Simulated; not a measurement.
# CH2BBrF: results and run times by method

CH2BBrF has 6 atoms, and is taken here with a charge of +1 and with spin multiplicity 1. A run at the r²SCAN-D4/def2-SVP level (84 basis functions) finished in 4.8 s, on 1 thread of an AMD EPYC (Zen 3). Every run below took under ten seconds.

Neighbour distances: C–Br 1.80 Å, B–F 1.22 Å, Br–H 1.44 Å, C–H 1.10 Å. No bond of normal length joins CH2Br and BF, which come within 3.26 Å. Single points, run with an electronic-structure code. Each one ran with 1 thread of an AMD EPYC (Zen 3).

| Method | Basis | Energy (hartree) | HOMO–LUMO gap (eV) | Wall time | Notes |
| --- | --- | --- | --- | --- | --- |
| r²SCAN-D4 | def2-SVP (84 functions) | −2737.08294 | 1.56 | 4.8 s | no search from other starts |
| HF | STO-3G (35 functions) | −2705.14014 | – | 0.69 s |  |

No cost ratio is given, since the runs differ in settings.

The r²SCAN-D4/def2-SVP run was launched with `dft run input.yaml --threads 1 --pin off --max-ram 2610MiB --events-out events.jsonl --progress --plain --runs-dir runs`.

Each time is the wall time of a single run on a shared host, where other jobs can slow it. The program was a development build of December 2026, and later builds may differ in speed. Unless noted, its times include a search for a lower state from other starts. Results belong to these settings; their convergence is not shown here.
